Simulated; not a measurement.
# Timings for CH4Cu: PBE, CCSD(T) and more

CH4Cu (SMILES C.[Cu+]) has 6 atoms, and is taken here with a charge of +1 and with spin multiplicity 1. A run at the CCSD(T)/def2-TZVPPD level (172 basis functions) finished in 22 s, on 2 threads of an Arm Neoverse N1.

Neighbour distances: C–H 1.09 to 1.12 Å. No bond of normal length joins Cu and CH4, which come within 2.87 Å. Single points, run with an electronic-structure code. Settings: def2-TZVPPD (172 functions). Each run used 2 threads of an Arm Neoverse N1.

| Method | Energy (hartree) | Correlation energy (hartree) | HOMO–LUMO gap (eV) | Wall time | Notes |
| --- | --- | --- | --- | --- | --- |
| PBE-D4 | −1680.42598 | – | – | 3.1 s |  |
| r²SCAN-D4 | −1680.68753 | – | – | 6.5 s |  |
| B3LYP-D4 | −1680.79990 | – | – | 4.8 s |  |
| PBE0-D4 | −1680.44663 | – | 5.40 | 4.1 s |  |
| ωB97M-V | −1680.62241 | – | – | 13 s |  |
| CCSD(T) | −1679.53912 | −0.63382 | – | 22 s | 10 frozen orbitals |

On like hardware and at like settings, r²SCAN-D4 took about 2.1 times as long as PBE-D4, ωB97M-V about 4.2 times and CCSD(T) about 7.0 times.

The CCSD(T) run was launched with `dft run in.yaml --threads 2 --pin off --events-out ev --progress --plain --max-ram 5222MiB`.

Times are wall-clock times, each measured once on a host shared with other jobs, which makes it rough. The program was a development build of December 2026, and later builds may differ in speed. Unless noted, its times include a search for a lower state from other starts. Results belong to these settings; their convergence is not shown here.
